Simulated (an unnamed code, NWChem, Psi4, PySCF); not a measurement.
The cost of calculations on BiH2Cl

BiH2Cl has 4 atoms, and is taken here as neutral and with spin multiplicity 1. A run at the CCSD(T)/def2-TZVPP level (120 basis functions) finished in 6.0 s in the unnamed code, on 4 threads of an Arm Neoverse V2, building on an earlier run.

Neighbour distances: Bi–Cl 2.45 Å, Bi–H 1.79 Å. Single points, run with the unnamed code. Settings: no search from other starts; core potential; started from an earlier run. Each one ran with 4 threads of an Arm Neoverse V2.

Method      Basis                       Energy (hartree)  Correlation energy (hartree)  HOMO–LUMO gap (eV)  Wall time  Notes
PBE-D4      def2-TZVP (99 functions)    −675.90752        –                             4.08                0.50 s
revPBE-D4   def2-TZVP (99 functions)    −676.07061        –                             4.13                0.45 s
B97M-V      def2-TZVP (99 functions)    −675.94893        –                             4.56                2.0 s
r²SCAN-D4   def2-TZVP (99 functions)    −676.13701        –                             4.61                1.3 s
HSE06-D4    def2-TZVP (99 functions)    −675.90855        –                             5.25                0.65 s
LC-ωPBE     def2-TZVP (99 functions)    −675.97512        –                             10.60               0.75 s
r²SCANh-D4  def2-TZVP (99 functions)    −676.11135        –                             5.30                1.4 s
MP2         def2-TZVP (99 functions)    −674.86795        −0.62116                      –                   0.50 s     9 frozen orbitals
RPA@PBE     def2-TZVP (99 functions)    −675.09952        −0.88659                      –                   1.1 s      9 frozen orbitals
CCSD(T)     def2-TZVPP (120 functions)  −674.89790        −0.65067                      –                   6.0 s      9 frozen orbitals

No ratio to PBE-D4/def2-TZVP is drawn for the higher levels, because of different settings or a start from an earlier run.

Another geometry was used too. Neighbour distances: Bi–Cl 2.50 Å, Bi–H 1.77 Å. Single points, computed with Psi4 1.11. Settings: core potential.

Method   Basis                       Energy (hartree)  Correlation energy (hartree)  HOMO–LUMO gap (eV)  Dipole (D)  Hardware                                               Notes
PBE      def2-TZVP (99 functions)    −675.90375        –                             3.89                3.48        1 thread, Intel Xeon at 2.6 GHz (Ice Lake)             also forces
TPSS     def2-TZVP (99 functions)    −676.03072        –                             4.12                3.57        1 thread, Intel Xeon at 2.6 GHz (Ice Lake)             also forces
HF       def2-TZVP (99 functions)    −674.24604        –                             11.35               4.14        1 thread, Intel Xeon Platinum 8488C (Sapphire Rapids)  also forces
PBE0-DH  def2-TZVPP (120 functions)  −675.80908        –                             –                   –           1 thread, Intel Xeon Platinum 8488C (Sapphire Rapids)  9 frozen orbitals; density fitting; density fitting for correlation
CCSD     def2-SVP (54 functions)     −674.35997        −0.28525                      –                   –           1 thread, Intel Xeon Platinum 8488C (Sapphire Rapids)  9 frozen orbitals

The geometry is the same as just above. Single points, run with PySCF 2.14.0. Settings: core potential. Each run used 1 thread of an Intel Xeon at 2.7 GHz.

Method  Basis                     Energy (hartree)  Correlation energy (hartree)  HOMO–LUMO gap (eV)  Dipole (D)  Notes
SVWN5   def2-SVP (54 functions)   −674.11400        –                             3.66                3.20        also forces
HF      def2-SVP (54 functions)   −674.07473        –                             11.51               4.19        also forces
PBE0    def2-SVP (54 functions)   −675.74165        –                             5.80                3.64        also forces
B2PLYP  def2-SVPD (75 functions)  −675.43318        –                             –                   –           9 frozen orbitals
MP2     def2-SVP (54 functions)   −674.32860        −0.25387                      –                   –           9 frozen orbitals; also forces
CCSD    def2-SVP (54 functions)   −674.35997        −0.28525                      –                   –           9 frozen orbitals

MP2/def2-SVP gives 89 % of the correlation energy of CCSD/def2-SVP.

The geometry is the same as just above. Single points, run with NWChem 7.3.0. Settings: core potential. Each run used 1 thread of an Intel Xeon 6975P-C (Granite Rapids).

Method  Basis                     Energy (hartree)  Correlation energy (hartree)  HOMO–LUMO gap (eV)  Dipole (D)  Notes
SVWN5   def2-SVP (54 functions)   −674.11400        –                             3.66                3.20        also forces
HF      def2-SVP (54 functions)   −674.07473        –                             11.51               4.19        also forces
PBE0    def2-SVP (54 functions)   −675.74165        –                             5.80                3.64        also forces
B2PLYP  def2-SVPD (75 functions)  −675.43318        –                             –                   –           9 frozen orbitals
MP2     def2-SVP (54 functions)   −674.32860        −0.25387                      –                   –           9 frozen orbitals; also forces
CCSD    def2-SVP (54 functions)   −674.35997        −0.28525                      –                   –           9 frozen orbitals

MP2/def2-SVP gives 89 % of the correlation energy of CCSD/def2-SVP.

The CCSD(T)/def2-TZVPP run was launched with:
    dft run in.yaml --threads 4 --pin off --events-out ev --progress --plain --max-ram 3916MiB

Each time is the wall time of a single run on a host shared with other jobs, which makes it rough. The times of the unnamed code are those of a development build of December 2026. Results belong to these settings; their convergence is not shown here.
